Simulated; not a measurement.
# SiNH6S at 6 levels of theory: results, times and hardware

SiNH6S has 9 atoms, and is taken here with a charge of +1 and with spin multiplicity 1. A run at the CCSD(T)/def2-TZVPP level (199 basis functions) finished in 60 s, on 2 threads of an Arm Neoverse V1.

Neighbour distances include: Si–S 2.25 Å, N–S 1.62 Å, S–H 1.36 to 1.37 Å, Si–H 1.51 to 1.52 Å. Single points, computed with an electronic-structure code. Settings: def2-TZVPP (199 functions). Each run used 2 threads of an Arm Neoverse V1.

| Method | Energy (hartree) | Correlation energy (hartree) | HOMO–LUMO gap (eV) | Wall time | Notes |
| --- | --- | --- | --- | --- | --- |
| PBE-D4 | −745.32248 | – | – | 3.5 s |  |
| r²SCAN-D4 | −745.61729 | – | – | 6.0 s |  |
| B3LYP-D4 | −745.75499 | – | – | 4.7 s |  |
| PBE0-D4 | −745.38048 | – | 4.66 | 4.6 s |  |
| ωB97M-V | −745.61722 | – | – | 13 s |  |
| CCSD(T) | −744.66465 | −0.60212 | – | 60 s | 11 frozen orbitals |

On like hardware and at like settings, r²SCAN-D4 took about 1.7 times as long as PBE-D4, ωB97M-V about 3.6 times and CCSD(T) about 17 times.

The CCSD(T) run was launched with `dft run in.yaml --threads 2 --pin off --events-out ev --progress --plain --max-ram 4352MiB`.

Times are wall-clock times, each measured once on a shared host, where other jobs can slow it. The program was a development build of December 2026, and later builds may differ in speed. Unless noted, its times include a search for a lower state from other starts. Results belong to these settings; their convergence is not shown here.
